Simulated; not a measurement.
Timings for CaCl2: PBE, G₀W₀@HSE06 and more

The system is a crystal of composition CaCl2. A run at the G₀W₀@HSE06 level (6 atoms, 2×2×4 k mesh) finished in 79 s, on one NVIDIA H100 GPU and 2 threads of an AMD EPYC 7R13 (Zen 3). Every run below took under five minutes.

Cell: 6 atoms, space group Pnnm, edges of 6.240, 6.430 and 4.200 Å, angles of 90°, 28.09 Å³ per atom. Single points, computed with an electronic-structure code. Settings: no spin polarisation.

Method       Basis        k mesh  Gap (eV)  Pressure (GPa)  Largest force (eV/Å)  Wall time  Hardware                                               Notes
PBE          PAW, 420 eV  4×4×4   5.40      0.8             0.168                 7.3 s      1 thread, Intel Xeon Platinum 8488C (Sapphire Rapids)  also forces and stress
r²SCAN       PAW, 500 eV  4×4×4   5.97      0.0             0.173                 19 s       1 thread, Arm Neoverse V1                              also forces and stress
HSE06        PAW, 420 eV  4×4×4   6.97      0.5             0.184                 89 s       1 × NVIDIA H100 + 2 threads, AMD EPYC 7R13 (Zen 3)     also forces, stress and bands on a path
PBE0         PAW, 420 eV  4×4×4   7.71      0.4             0.185                 63 s       1 × NVIDIA H100 + 2 threads, AMD EPYC 7R13 (Zen 3)     also forces, stress and bands on a path
G₀W₀@HSE06   PAW, 420 eV  2×2×4   8.62      –               –                     79 s       1 × NVIDIA H100 + 2 threads, AMD EPYC 7R13 (Zen 3)     382 empty bands; screening to 100 eV; contour deformation
G₀W₀@PBEsol  PAW, 420 eV  2×2×4   8.17      –               –                     30 s       1 × NVIDIA H100 + 2 threads, AMD EPYC 7R13 (Zen 3)     848 empty bands; screening to 170 eV; contour deformation

No ratio to PBE is drawn for the higher levels, since the runs differ in hardware and settings. The gap is 1.57 eV wider with HSE06 than with PBE. The 8.62 eV of G₀W₀@HSE06 is a quasiparticle gap; its starting point has 6.97 eV.

The starting cell is the same as above. Relaxations of cell and atoms, computed with an electronic-structure code. Settings: no spin polarisation.

Method  Basis        k mesh  Relaxed volume (Å³/atom)  Gap (eV)  Wall time  Hardware
LDA     PAW, 420 eV  5×4×6   25.60                     5.17      2.6 min    2 threads, Intel Xeon at 2.5 GHz (Skylake/Cascade Lake)
r²SCAN  PAW, 500 eV  4×4×6   28.08                     6.02      2.6 min    1 thread, Arm Neoverse V1

No cost ratio is given, since the runs differ in hardware and settings.

The r²SCAN (relaxation) run was launched with:
    dft run input.yaml --threads 1 --pin off --max-ram 2560MiB --backend cpu --events-out ev --progress --plain --runs-dir out

Times are wall-clock times, each measured once on a shared host, where other jobs can slow it. Other jobs may have used the GPU too. The times of the program are those of a development build of December 2026. Gaps are read on the k mesh, which can miss the band edges. The results hold for the settings shown, and need not be converged.
